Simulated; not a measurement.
# CH8B2N2: results and run times by method

CH8B2N2 (SMILES CBNBN) has 13 atoms, and is taken here as neutral and with spin multiplicity 1. A run at the CCSD(T)/def2-TZVPP level (267 basis functions) took 2.5 min, on 4 threads of an Arm Neoverse V1.

Neighbour distances include: B–N 1.39 to 1.45 Å, B–C 1.57 Å, N–H 1.00 to 1.01 Å, C–H 1.09 to 1.10 Å. Single points, run with an electronic-structure code. Each run used 4 threads of an Arm Neoverse V1.

| Method | Basis | Energy (hartree) | Correlation energy (hartree) | HOMO–LUMO gap (eV) | Dipole (D) | Wall time | Notes |
| --- | --- | --- | --- | --- | --- | --- | --- |
| PBE-D4 | def2-TZVPP (267 functions) | −202.05225 | – | 5.23 | 0.54 | 2.9 s | also forces |
| r²SCAN-D4 | def2-TZVPP (267 functions) | −202.20783 | – | 5.84 | 0.47 | 4.3 s | also forces |
| PBE0-D4 | def2-TZVPP (267 functions) | −202.08370 | – | 7.52 | – | 2.4 s |  |
| ωB97M-V | def2-TZVPP (267 functions) | −202.23258 | – | 11.79 | 0.48 | 10 s | also forces |
| ωB97X-V | def2-TZVPP (267 functions) | −202.27236 | – | 12.10 | – | 7.0 s |  |
| B2PLYP | def2-TZVPP (267 functions) | −202.15197 | – | – | – | 4.7 s | 5 frozen orbitals |
| MP2 | def2-QZVPP (525 functions) | −201.87393 | −0.85678 | – | – | 23 s | 5 frozen orbitals |
| CCSD(T) | def2-TZVPP (267 functions) | −201.88787 | −0.88079 | – | – | 2.5 min | 5 frozen orbitals |

At the same numerical settings on the same kind of machine, r²SCAN-D4/def2-TZVPP took about 1.5 times as long as PBE-D4/def2-TZVPP, and ωB97M-V/def2-TZVPP about 3.5 times. No ratio to PBE-D4/def2-TZVPP is drawn for the other higher levels, since the runs differ in settings.

The CCSD(T)/def2-TZVPP run was launched with `dft run in.yaml --threads 4 --pin off --events-out ev --progress --plain --max-ram 10444MiB`.

Each time is the wall time of a single run on a host shared with other jobs, which makes it rough. The program was a development build of December 2026, and later builds may differ in speed. Unless noted, its times include a search for a lower state from other starts. The results hold for the settings shown, and need not be converged.
